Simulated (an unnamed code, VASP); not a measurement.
How long does r²SCAN take for Be2CoO3?

The system is a crystal of composition Be2CoO3. A run at the r²SCAN level (6 atoms, 8×12×6 k mesh) finished in 5.5 min in the unnamed code, on 1 thread of an Intel Xeon Platinum 8375C (Ice Lake).

Starting cell: 6 atoms, space group Pm, edges of 4.587, 2.731 and 5.266 Å, angles of 90°, 94.2° and 90°, 10.97 Å³ per atom. Relaxation of cell and atoms, run with VASP 6.6.1. Further output: populations. Settings: plane waves to 600 eV with PAW (Be, Co, O); an 8×12×6 k mesh; spin-polarised; PBE. Result: relaxed volume 10.95 Å³/atom, no gap, net moment 2.96 μB.

Another cell: 6 atoms, space group Pm, edges of 4.587, 2.731 and 5.264 Å, angles of 90°, 93.1° and 90°, 10.97 Å³ per atom. Single point with forces, stress and populations, computed with the unnamed code. Settings: plane waves to 500 eV with PAW; an 8×12×6 k mesh; spin-polarised. r²SCAN took 5.5 min on 1 thread of an Intel Xeon Platinum 8375C (Ice Lake). Result: gap 0.81 eV, pressure −2.8 GPa, net moment 3.00 μB.

The r²SCAN run was launched with:
    dft run input.yaml --threads 1 --pin off --max-ram 2560MiB --backend cpu --events-out ev --progress --plain --runs-dir out

Times are wall-clock times, each measured once on a shared host, where other jobs can slow it. The unnamed code was a development build of December 2026, and later builds may differ in speed. With spin, its times can include a search for a lower state. Gaps are read on the k mesh, which can miss the band edges. Some runs may not have reached the lowest state. Results belong to these settings; their convergence is not shown here.
